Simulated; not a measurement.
# The cost of calculations on C2H5FOS

C2H5FOS has 10 atoms, and is taken here with a charge of −1 and with spin multiplicity 2. A run at the B3LYP5/def2-TZVPP level (236 basis functions) finished in 7.5 s, on 4 threads of an Arm Neoverse V1. Every run below took under ten seconds.

Neighbour distances include: C–S 1.80 to 1.81 Å, C–F 1.38 Å, C–O 1.36 Å, O–H 0.97 Å. Single point, run with an electronic-structure code. Settings: def2-mTZVPP (138 functions); unrestricted. ωB97X-V took 9.5 s on 4 threads of an Arm Neoverse V1. Result: energy −652.34105 hartree.

Another geometry was used too. Neighbour distances include: C–S 1.80 to 2.04 Å, C–F 1.32 Å, C–O 1.08 Å, O–H 0.96 Å. No bond of normal length joins C2H4FOS and H, which come within 1.54 Å. The geometry need not be a minimum. Single point with forces, run with an electronic-structure code. Settings: def2-TZVPP (236 functions); unrestricted; density fitting. B3LYP5 took 7.5 s on 4 threads of an Arm Neoverse V1. Result: energy −652.10073 hartree.

The B3LYP5/def2-TZVPP run was launched with `dft run in.yaml --threads 4 --pin off --events-out ev --progress --plain --max-ram 10444MiB`.

Each time is the wall time of a single run on a host shared with other jobs, which makes it rough. The program was a development build of December 2026, and later builds may differ in speed. Unless noted, its times include a search for a lower state from other starts. The results hold for the settings shown, and need not be converged.
